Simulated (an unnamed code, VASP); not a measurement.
# How long does r²SCAN take for MoAlAs3?

The system is a crystal of composition MoAlAs3. A relaxation of cell and atoms at the r²SCAN+rVV10 level (5 atoms, 6×6×6 k mesh) finished in 28 s in the unnamed code, on 2 threads of an Arm Neoverse V2.

Starting cell: 5 atoms, space group Pm-3m, edges of 4.836 Å, angles of 90°, 22.62 Å³ per atom. Relaxation of cell and atoms, computed with the unnamed code. Further output: fields on a grid. Settings: plane waves to 500 eV with PAW; a 6×6×6 k mesh; no spin polarisation. r²SCAN+rVV10 took 28 s on 2 threads of an Arm Neoverse V2. Result: relaxed volume 23.07 Å³/atom, no gap.

Another cell: 10 atoms, space group P1, edges of 9.250, 4.981 and 4.830 Å, angles of 76.3°, 88° and 104.5°, 20.82 Å³ per atom. Single point with forces and stress, computed with VASP 6.6.1. Settings: plane waves to 520 eV with PAW (Al, As, Mo_sv); a 2×4×4 k mesh; no spin polarisation; PBEsol with 1 MPI rank on an Intel Xeon 6975P-C (Granite Rapids). Result: no gap, pressure 0.3 GPa, largest force 0.030 eV/Å.

The r²SCAN+rVV10 run was launched with `dft run input.yaml --threads 2 --pin off --max-ram 2211MiB --backend cpu --events-out ev --progress --plain --runs-dir out`.

Each time is the wall time of a single run on a shared host, where other jobs can slow it. The times of the unnamed code are those of a development build of December 2026. Results belong to these settings; their convergence is not shown here.
